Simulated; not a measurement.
How long does r²SCAN take for Cu8O7?

The system is a crystal of composition Cu8O7. A run at the r²SCAN level (15 atoms, 4×4×4 k mesh) took 1.9 min, on 4 threads of a virtual AMD Turin (Zen 5). Every run below took under five minutes.

Cell: 15 atoms, space group Cm, edges of 6.453, 6.453 and 5.900 Å, angles of 116.5°, 116.5° and 54.2°, 11.50 Å³ per atom. Single points with forces, stress and populations, run with an electronic-structure code. Settings: a 4×4×4 k mesh; spin-polarised.

Method  Basis        Gap (eV)  Pressure (GPa)  Largest force (eV/Å)  Net moment (μB)  Wall time  Hardware
PBEsol  PAW, 420 eV  none      −6.0            0.236                 0.87             4.8 min    4 threads, Intel Xeon at 2.5 GHz (Skylake/Cascade Lake)
r²SCAN  PAW, 500 eV  none      −4.0            0.489                 3.93             1.9 min    4 threads, virtual AMD Turin (Zen 5)

No cost ratio is given, since the runs differ in hardware and settings.

The r²SCAN run was launched with:
    dft run input.yaml --threads 4 --pin off --max-ram 10240MiB --backend cpu --events-out ev --progress --plain --runs-dir out

Times are wall-clock times, each measured once on a shared host, where other jobs can slow it. The times of the program are those of a development build of December 2026. Some runs may not have reached the lowest state. Results belong to these settings; their convergence is not shown here.
